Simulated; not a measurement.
SnSi2NH6Cl: results and run times by method

SnSi2NH6Cl has 11 atoms, and is taken here with a charge of −1 and with spin multiplicity 2. A run at the PBE0/def2-SVPD level (175 basis functions) took 6.9 s, on 2 threads of a virtual AMD Turin (Zen 5). Every run below took under a minute.

Neighbour distances: Sn–Cl 2.41 Å, Sn–N 2.07 Å, Si–N 1.75 to 1.77 Å, Si–H 1.49 to 1.50 Å. Single point, computed with an electronic-structure code. Settings: def2-SVPD (175 functions); unrestricted; no search from other starts; core potential. PBE0 took 6.9 s on 2 threads of a virtual AMD Turin (Zen 5). Result: energy −1311.17447 hartree.

Another geometry was used too. Neighbour distances: Sn–Cl 2.38 Å, Sn–N 2.05 Å, Si–N 1.73 to 1.75 Å, Si–H 1.48 to 1.49 Å. Single point with forces, computed with an electronic-structure code. Settings: def2-mTZVPP (171 functions); restricted open-shell; core potential. wPBEh took 19 s on 4 threads of an Arm Neoverse V2. Result: energy −1311.62735 hartree.

The PBE0/def2-SVPD run was launched with:
    dft run input.yaml --threads 2 --pin off --max-ram 5220MiB --events-out events.jsonl --progress --plain --runs-dir runs

Times are wall-clock times, each measured once on a shared host, where other jobs can slow it. The times of the program are those of a development build of December 2026. Unless noted, its times include a search for a lower state from other starts. Results belong to these settings; their convergence is not shown here.
